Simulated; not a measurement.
# C6H9ClSi at 2 levels of theory: results, times and hardware

C6H9ClSi (SMILES ClC1C=CC=CC[SiH2]1) has 17 atoms, and is taken here as neutral and with spin multiplicity 1. A run at the r²SCAN-D4/def2-SVP level (165 basis functions) took 3.9 s, on 4 threads of an Arm Neoverse V1. Every run below took under ten seconds.

Neighbour distances include: C–Cl 1.80 Å, Si–C 1.90 to 1.91 Å, C–C 1.33 to 1.50 Å, Si–H 1.47 Å. Single points, computed with an electronic-structure code. Hardware for each run: 4 threads of an Arm Neoverse V1.

| Method | Basis | Energy (hartree) | Wall time | Notes |
| --- | --- | --- | --- | --- |
| r²SCAN-D4 | def2-SVP (165 functions) | −983.10801 | 3.9 s | no search from other starts |
| HF | STO-3G (57 functions) | −969.82117 | 0.28 s |  |

No ratio is drawn from the two times, since the runs differ in settings.

The r²SCAN-D4/def2-SVP run was launched with `dft run input.yaml --threads 4 --pin off --max-ram 7830MiB --events-out events.jsonl --progress --plain --runs-dir runs`.

Each time is the wall time of a single run on a shared host, where other jobs can slow it. The program was a development build of December 2026, and later builds may differ in speed. Unless noted, its times include a search for a lower state from other starts. The results hold for the settings shown, and need not be converged.
